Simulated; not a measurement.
# CH4ClGe: results and run times by method

CH4ClGe has 7 atoms, and is taken here with a charge of +1 and with spin multiplicity 1. A run at the CCSD(T)/def2-TZVPP level (177 basis functions) took 60 s, on 2 threads of an Arm Neoverse V1. Every run below took under five minutes.

Neighbour distances include: Ge–C 1.79 Å, C–Cl 1.74 Å, Ge–H 1.52 Å, Cl–H 1.31 Å. Single points, run with an electronic-structure code. Settings: def2-TZVPP (177 functions). Hardware for each run: 2 threads of an Arm Neoverse V1.

| Method | Energy (hartree) | Correlation energy (hartree) | HOMO–LUMO gap (eV) | Wall time | Notes |
| --- | --- | --- | --- | --- | --- |
| PBE-D4 | −2576.79331 | – | – | 2.5 s |  |
| r²SCAN-D4 | −2577.27947 | – | – | 5.5 s |  |
| B3LYP-D4 | −2577.41535 | – | – | 3.5 s |  |
| PBE0-D4 | −2576.88475 | – | 5.37 | 3.4 s |  |
| ωB97M-V | −2577.17550 | – | – | 11 s |  |
| CCSD(T) | −2575.36898 | −0.66631 | – | 60 s | 15 frozen orbitals |

With matching settings and hardware, r²SCAN-D4 took about 2.2 times as long as PBE-D4, ωB97M-V about 4.2 times and CCSD(T) about 24 times.

The CCSD(T) run was launched with `dft run in.yaml --threads 2 --pin off --events-out ev --progress --plain --max-ram 4352MiB`.

Times are wall-clock times, each measured once on a shared host, where other jobs can slow it. The times of the program are those of a development build of December 2026. Unless noted, its times include a search for a lower state from other starts. The results hold for the settings shown, and need not be converged.
